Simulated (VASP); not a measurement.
# Timings for Sm: PBE and HSE06

The system is a crystal of composition Sm. A run at the HSE06 level (1 atom, 6×6×6 k mesh) took 45 min in VASP, with 4 MPI ranks on an AMD EPYC 9R14 (Zen 4).

Cell: 1 atom, space group Im-3m, edges of 4.004 Å, angles of 109.5°, 49.42 Å³ per atom. Single points with populations, computed with VASP 6.6.1. Settings: a 6×6×6 k mesh; spin-polarised.
- PBE+U (plane waves to 600 eV with PAW (Sm); U = 6 eV on Sm): 34 s with 1 MPI rank on an Intel Xeon (Emerald Rapids); no gap, pressure −1.8 GPa, net moment 6.53 μB
- HSE06 (plane waves to 520 eV with PAW (Sm)): 45 min with 4 MPI ranks on an AMD EPYC 9R14 (Zen 4); no gap, pressure −0.1 GPa, net moment 6.54 μB

No ratio is drawn from the two times, since the runs differ in hardware and settings. The time of HSE06 includes a first step with PBE, which took 15 s.

Each step of the HSE06 run was launched with `mpirun -np 4 vasp_std > vasp.out`.

Times are wall-clock times, each measured once on a host shared with other jobs, which makes it rough. Some runs may not have reached the lowest state. The results hold for the settings shown, and need not be converged.
